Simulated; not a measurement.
# How long does PBE0 take for C2H8AlNSi?

C2H8AlNSi (SMILES C[C]1(N)[AlH][SiH2]1) has 13 atoms, and is taken here as neutral and with spin multiplicity 1. A geometry optimisation at the PBE0-D4/def2-TZVP level (215 basis functions) finished in 43 s, on 4 threads of an Arm Neoverse V1.

Neighbour distances at the start include: Al–Si 2.34 Å, Si–C 1.98 Å, Al–C 2.00 Å, C–N 1.44 Å. Geometry optimisations, run with an electronic-structure code.
- r²SCAN-D4 (def2-SVP, 118 functions): 3.8 min on 1 thread of an Intel Xeon at 2.5 GHz (Skylake/Cascade Lake); energy −667.22100 hartree, dipole 0.73 D
- PBE0-D4 (def2-TZVP, 215 functions): 43 s on 4 threads of an Arm Neoverse V1; energy −667.30052 hartree, dipole 0.45 D

No ratio is drawn from the two times, since the runs differ in hardware and settings.

The PBE0-D4/def2-TZVP run was launched with `dft run in.yaml --threads 4 --pin off --events-out ev --progress --plain --max-ram 10444MiB`.

Times are wall-clock times, each measured once on a shared host, where other jobs can slow it. The times of the program are those of a development build of December 2026. Unless noted, its times include a search for a lower state from other starts. Results belong to these settings; their convergence is not shown here.
